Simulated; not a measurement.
BSiNH5Cl3 at 3 levels of theory: results, times and hardware

BSiNH5Cl3 (SMILES Cl[SiH2][NH2+][BH-](Cl)Cl) has 11 atoms, and is taken here as neutral and with spin multiplicity 1. A run at the CCSD(T)/def2-SVP level (125 basis functions) took 17 s, on 2 threads of an Arm Neoverse V2.

Neighbour distances include: Si–Cl 2.07 Å, B–Cl 1.83 to 1.87 Å, Si–N 1.83 Å, B–N 1.61 Å. Single points, computed with an electronic-structure code. Each run used 2 threads of an Arm Neoverse V2.

Method   Basis                       Energy (hartree)  Correlation energy (hartree)  Wall time  Notes
MP2      def2-TZVPP (300 functions)  −1750.76554       −1.03004                      11 s       22 frozen orbitals
CCSD(T)  def2-SVP (125 functions)    −1749.92604       −0.85799                      17 s       22 frozen orbitals

No ratio is drawn from the two times, since the runs differ in settings.

Another geometry was used too. Neighbour distances include: Si–Cl 2.04 Å, B–Cl 1.82 to 1.85 Å, Si–N 1.84 Å, B–N 1.60 Å. Single point, run with an electronic-structure code. Settings: def2-SVP (125 functions); no search from other starts. r²SCAN-D4 took 2.7 s on 2 threads of an Arm Neoverse V2. Result: energy −1752.13362 hartree, HOMO–LUMO gap 6.27 eV.

The CCSD(T)/def2-SVP run was launched with:
    dft run input.yaml --threads 2 --pin off --max-ram 5220MiB --events-out events.jsonl --progress --plain --runs-dir runs

Each time is the wall time of a single run on a host shared with other jobs, which makes it rough. The program was a development build of December 2026, and later builds may differ in speed. Unless noted, its times include a search for a lower state from other starts. The results hold for the settings shown, and need not be converged.
